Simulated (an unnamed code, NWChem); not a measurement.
# What PBE0 cost for C8H9F5O2

C8H9F5O2 (SMILES C=C(C)CCOC(=O)C(F)(F)C(F)(F)F) has 24 atoms, and is taken here as neutral and with spin multiplicity 3, which need not be its ground state. A run at the PBE0/def2-SVPD level (393 basis functions) needed 14 s in the unnamed code, on 8 threads of an Intel Xeon 6975P-C (Granite Rapids).

Neighbour distances: C–F 1.34 to 1.36 Å, C–O 1.21 to 1.45 Å, C–C 1.35 to 1.56 Å, C–H 1.10 to 1.11 Å. Single point, computed with the unnamed code. Settings: def2-SVPD (393 functions); unrestricted. PBE0 took 14 s on 8 threads of an Intel Xeon 6975P-C (Granite Rapids). Result: energy −958.11795 hartree.

Another geometry was used too. Neighbour distances: C–F 1.33 to 1.35 Å, C–O 1.19 to 1.44 Å, C–C 1.32 to 1.56 Å, C–H 1.07 to 1.09 Å. Single point with forces, run with NWChem 7.3.0. Settings: 3-21G (153 functions); unrestricted; PWB6K-D3(0). Result: energy −954.93433 hartree, dipole 3.73 D.

The PBE0/def2-SVPD run was launched with `dft run input.yaml --threads 8 --pin off --max-ram 13920MiB --events-out events.jsonl --progress --plain --runs-dir runs`.

Each time is the wall time of a single run on a shared host, where other jobs can slow it. The times of the unnamed code are those of a development build of December 2026. Unless noted, its times include a search for a lower state from other starts. Results belong to these settings; their convergence is not shown here.
